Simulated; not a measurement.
# What PBE and CCSD(T) cost for GeTe2

GeTe2 has 3 atoms, and is taken here as neutral and with spin multiplicity 1. A run at the CCSD(T)/def2-TZVPP level (148 basis functions) took 18 s, on 4 threads of an Arm Neoverse V1, building on an earlier run. Every run below took under a minute.

Neighbour distances: Te–Te 2.80 Å, Ge–Te 2.56 Å. Single points, computed with an electronic-structure code. Settings: no search from other starts. Hardware for each run: 4 threads of an Arm Neoverse V1.

| Method | Basis | Energy (hartree) | Correlation energy (hartree) | HOMO–LUMO gap (eV) | Wall time | Notes |
| --- | --- | --- | --- | --- | --- | --- |
| BLYP-D4 | def2-TZVP (148 functions) | −2613.10669 | – | 1.33 | 1.4 s | core potential; started from an earlier run |
| PBE-D4 | def2-TZVP (148 functions) | −2612.81856 | – | 1.38 | 1.4 s | core potential; started from an earlier run |
| B97M-V | def2-TZVP (148 functions) | −2612.70924 | – | 1.69 | 6.5 s | core potential; started from an earlier run |
| r²SCAN-D4 | def2-TZVP (148 functions) | −2613.33085 | – | 1.59 | 3.3 s | core potential; started from an earlier run |
| HF | STO-3G (72 functions) | −15146.08546 | – | 8.81 | 0.60 s |  |
| CAM-B3LYP-D4 | def2-TZVP (148 functions) | −2613.23530 | – | 4.98 | 2.6 s | core potential; started from an earlier run |
| PBE0-D4 | def2-TZVP (148 functions) | −2612.89672 | – | 2.92 | 2.3 s | core potential; started from an earlier run |
| r²SCAN0-D4 | def2-TZVP (148 functions) | −2613.25284 | – | 3.05 | 4.2 s | core potential; started from an earlier run |
| PBE-QIDH | def2-TZVP (148 functions) | −2612.22914 | – | – | 10 s | 17 frozen orbitals; core potential; started from an earlier run; also forces |
| MP2 | def2-TZVP (148 functions) | −2610.58347 | −1.14430 | – | 2.3 s | 17 frozen orbitals; core potential; started from an earlier run |
| RPA@PBE | def2-TZVP (148 functions) | −2610.86753 | −1.48017 | – | 3.8 s | 17 frozen orbitals; core potential; started from an earlier run |
| CCSD(T) | def2-TZVPP (148 functions) | −2610.56218 | −1.12300 | – | 18 s | 17 frozen orbitals; core potential; started from an earlier run |

No ratio to PBE-D4/def2-TZVP is drawn for the higher levels, because of different settings or a start from an earlier run.

The CCSD(T)/def2-TZVPP run was launched with `dft run in.yaml --threads 4 --pin off --events-out ev --progress --plain --max-ram 3916MiB`.

Each time is the wall time of a single run on a shared host, where other jobs can slow it. The program was a development build of December 2026, and later builds may differ in speed. The results hold for the settings shown, and need not be converged.
